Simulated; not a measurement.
# MgSiH2Cl: results and run times by method

MgSiH2Cl has 5 atoms, and is taken here with a charge of −1 and with spin multiplicity 1. A run at the CCSD(T)/def2-TZVPPD level (168 basis functions) needed 28 s, on 2 threads of an AMD EPYC 7B13 (Zen 3). Every run below took under a minute.

Neighbour distances: Si–Cl 2.18 Å, Mg–Si 3.01 Å, Si–H 1.52 Å. Single points, run with an electronic-structure code. Settings: def2-TZVPPD (168 functions). Each one ran with 2 threads of an AMD EPYC 7B13 (Zen 3).

| Method | Energy (hartree) | Correlation energy (hartree) | HOMO–LUMO gap (eV) | Wall time | Notes |
| --- | --- | --- | --- | --- | --- |
| PBE-D4 | −950.60672 | – | – | 1.6 s |  |
| r²SCAN-D4 | −950.97405 | – | – | 3.0 s |  |
| B3LYP-D4 | −951.13635 | – | – | 2.3 s |  |
| PBE0-D4 | −950.68878 | – | 2.70 | 2.5 s |  |
| ωB97M-V | −951.00186 | – | – | 6.5 s |  |
| CCSD(T) | −949.86753 | −0.58811 | – | 28 s | 11 frozen orbitals |

At the same numerical settings on the same kind of machine, r²SCAN-D4 took about 1.9 times as long as PBE-D4, ωB97M-V about 4.0 times and CCSD(T) about 17 times.

The CCSD(T) run was launched with `dft run in.yaml --threads 2 --pin off --events-out ev --progress --plain --max-ram 4352MiB`.

Times are wall-clock times, each measured once on a shared host, where other jobs can slow it. The times of the program are those of a development build of December 2026. Unless noted, its times include a search for a lower state from other starts. The results hold for the settings shown, and need not be converged.
